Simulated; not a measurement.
# The cost of calculations on CuInO

The system is a crystal of composition CuInO. A run at the r²SCAN level (6 atoms, 10×8×6 k mesh) took 92 s, on 1 thread of an Intel Xeon at 2.5 GHz (Skylake/Cascade Lake). Every run below took under five minutes.

Cell: 6 atoms, space group Pmmn, edges of 3.425, 4.125 and 6.354 Å, angles of 90°, 14.96 Å³ per atom. Single points with forces and stress, run with an electronic-structure code. Settings: a 10×8×6 k mesh; no spin polarisation. Hardware for each run: 1 thread of an Intel Xeon at 2.5 GHz (Skylake/Cascade Lake).
- PBE (plane waves to 420 eV with PAW; also bands on a path, DOS, Bader charges and populations): 4.1 min; no gap, pressure 0.0 GPa, largest force 0.001 eV/Å
- r²SCAN (plane waves to 500 eV with PAW): 92 s; no gap, pressure −4.6 GPa, largest force 0.292 eV/Å

No ratio is drawn from the two times, since the runs differ in settings.

The r²SCAN run was launched with `dft run input.yaml --threads 1 --pin off --max-ram 2560MiB --backend cpu --events-out ev --progress --plain --runs-dir out`.

Each time is the wall time of a single run on a host shared with other jobs, which makes it rough. The times of the program are those of a development build of December 2026. Results belong to these settings; their convergence is not shown here.
